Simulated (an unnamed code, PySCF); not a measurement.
What PW91 and PBE0 cost for C5H6FN3

C5H6FN3 (SMILES C=Cn1nc(C)c(F)n1) has 15 atoms, and is taken here as neutral and with spin multiplicity 1. An NMR calculation at the PBE0/pcSseg-1 level (183 basis functions) needed 20 s in PySCF, on 1 thread of an AMD EPYC 9R14 (Zen 4).

Neighbour distances include: C–F 1.32 Å, N–N 1.32 Å, C–N 1.32 to 1.39 Å, C–C 1.32 to 1.48 Å. NMR calculations, run with PySCF 2.14.0 (with in-house routines). Settings: density fitting. Each run used 1 thread of an AMD EPYC 9R14 (Zen 4).

Method     Basis                     Mean C shielding (ppm)  Mean H shielding (ppm)  HOMO–LUMO gap (eV)  Wall time  Notes
PW91       pcSseg-1 (183 functions)  70.1                    27.42                   3.82                32 s       also field gradients and a triplet excitation
B3LYP      6-31G (93 functions)      91.4                    28.78                   5.49                8.0 s
BHandHLYP  pcSseg-1 (183 functions)  72.1                    27.51                   7.66                18 s
PBE0       pcSseg-1 (183 functions)  74.2                    27.37                   5.75                20 s       also field gradients

No ratio to PW91/pcSseg-1 is drawn for B3LYP/6-31G, BHandHLYP/pcSseg-1 or PBE0/pcSseg-1, since the runs differ in settings.

Neighbour distances include: C–F 1.32 Å, N–N 1.32 Å, C–N 1.32 to 1.39 Å, C–C 1.32 to 1.48 Å. Single point, computed with the unnamed code. Settings: def2-SVP (156 functions); no search from other starts; r²SCAN-D4. Result: energy −457.60222 hartree.

The r²SCAN-D4/def2-SVP run was launched with:
    dft run input.yaml --threads 4 --pin off --max-ram 7830MiB --events-out events.jsonl --progress --plain --runs-dir runs

Times are wall-clock times, each measured once on a host shared with other jobs, which makes it rough. The unnamed code was a development build of December 2026. Results belong to these settings; their convergence is not shown here.
